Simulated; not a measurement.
# Timings for CH4NZn: HF and r²SCAN

CH4NZn (SMILES C[N][ZnH]) has 7 atoms, and is taken here as neutral and with spin multiplicity 2. A run at the r²SCAN-D4/def2-SVP level (79 basis functions) needed 6.0 s, on 1 thread of an Arm Neoverse V1.

Neighbour distances: Zn–N 1.78 Å, C–N 1.39 Å, Zn–H 1.47 Å, C–H 1.10 Å. Single points, run with an electronic-structure code. Settings: unrestricted. Each run used 1 thread of an Arm Neoverse V1.

| Method | Basis | Energy (hartree) | Wall time | Notes |
| --- | --- | --- | --- | --- |
| r²SCAN-D4 | def2-SVP (79 functions) | −1874.16442 | 6.0 s | no search from other starts |
| HF | STO-3G (32 functions) | −1850.84257 | 7.2 s |  |

No ratio is drawn from the two times, since the runs differ in settings. ⟨S²⟩ of the unrestricted determinant reaches 2.19, against 0.75 for a pure spin state.

The r²SCAN-D4/def2-SVP run was launched with `dft run input.yaml --threads 1 --pin off --max-ram 2610MiB --events-out events.jsonl --progress --plain --runs-dir runs`.

Each time is the wall time of a single run on a host shared with other jobs, which makes it rough. The program was a development build of December 2026, and later builds may differ in speed. Unless noted, its times include a search for a lower state from other starts. The results hold for the settings shown, and need not be converged.
